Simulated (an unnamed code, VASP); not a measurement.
# In4BiSb3 at 3 levels of theory: results, times and hardware

The system is a crystal of composition In4BiSb3. A run at the HSE06 level (8 atoms, 4×4×4 k mesh) finished in 3.2 min in the unnamed code, on one NVIDIA H100 GPU and 2 threads of an AMD EPYC 7R13 (Zen 3).

Cell: 8 atoms, space group I-42m, edges of 8.091 Å, angles of 131.8°, 131.8° and 70.5°, 36.04 Å³ per atom. Single points with forces, stress and bands on a path, run with the unnamed code. Settings: no spin polarisation.

| Method | Basis | k mesh | Gap (eV) | Pressure (GPa) | Largest force (eV/Å) | Wall time | Hardware |
| --- | --- | --- | --- | --- | --- | --- | --- |
| PBE | PAW, 420 eV | 6×6×6 | none | 1.4 | 0.014 | 49 s | 2 threads, AMD EPYC 7R13 (Zen 3) |
| r²SCAN | PAW, 500 eV | 6×6×6 | none | 0.0 | 0.001 | 50 s | 2 threads, AMD EPYC 7R13 (Zen 3) |
| HSE06 | PAW, 420 eV | 4×4×4 | none | −0.1 | 0.009 | 3.2 min | 1 × NVIDIA H100 + 2 threads, AMD EPYC 7R13 (Zen 3) |

No ratio to PBE is drawn for r²SCAN or HSE06, since the runs differ in hardware or settings. A busy host probably lengthened the runs of PBE, r²SCAN and HSE06.

Starting cell: 8 atoms, space group I-42m, edges of 8.193 Å, angles of 131.8°, 131.8° and 70.5°, 37.41 Å³ per atom. Relaxation of cell and atoms, computed with VASP 6.6.1. Settings: plane waves to 550 eV with PAW (Bi_d, In_d, Sb); a 6×6×6 k mesh; no spin polarisation; r²SCAN with 1 MPI rank on an Intel Xeon. Result: relaxed volume 36.03 Å³/atom, no gap.

Each step of the r²SCAN (VASP) run was launched with `mpirun -np 1 vasp_std > vasp.out`.

Each time is the wall time of a single run on a shared host, where other jobs can slow it. Other jobs may have used the GPU too. The unnamed code was a development build of December 2026, and later builds may differ in speed. The results hold for the settings shown, and need not be converged.
